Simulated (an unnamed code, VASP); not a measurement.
# The cost of calculations on Sr6YScB6O18

The system is a periodic cell of composition Sr6YScB6O18. A run at the r²SCAN level (32 atoms, 3×3×3 k mesh) finished in 2.6 min in VASP, on one NVIDIA H100 GPU and 1 MPI rank on an Intel Xeon Platinum 8481C (Sapphire Rapids).

Cell: 32 atoms, space group R-3, edges of 7.736 Å, angles of 105.1°, 12.62 Å³ per atom. Single point with forces, stress and field gradients, computed with VASP 6.6.1. Settings: plane waves to 520 eV with PAW (B, O, Sc_sv, Sr_sv, Y_sv); a 3×3×3 k mesh; no spin polarisation. r²SCAN took 2.6 min on one NVIDIA H100 GPU and 1 MPI rank on an Intel Xeon Platinum 8481C (Sapphire Rapids). Result: gap 5.24 eV, pressure −0.4 GPa, largest force 0.288 eV/Å.

The time of r²SCAN includes a first step with PBE, which took 50 s.

Starting cell: 32 atoms, space group R-3, edges of 7.736 Å, angles of 105.1°, 12.62 Å³ per atom. Relaxation of the atoms, computed with the unnamed code. Further output: populations and field gradients. Settings: plane waves to 420 eV with PAW; a 3×3×3 k mesh; no spin polarisation. PBE result: gap 4.67 eV.

Each step of the r²SCAN run was launched with `mpirun -np 1 vasp_std > vasp.out`.

Times are wall-clock times, each measured once on a host shared with other jobs, which makes it rough. Other jobs may have used the GPU too. The unnamed code was a development build of December 2026. Gaps are read on the k mesh, which can miss the band edges. Results belong to these settings; their convergence is not shown here.
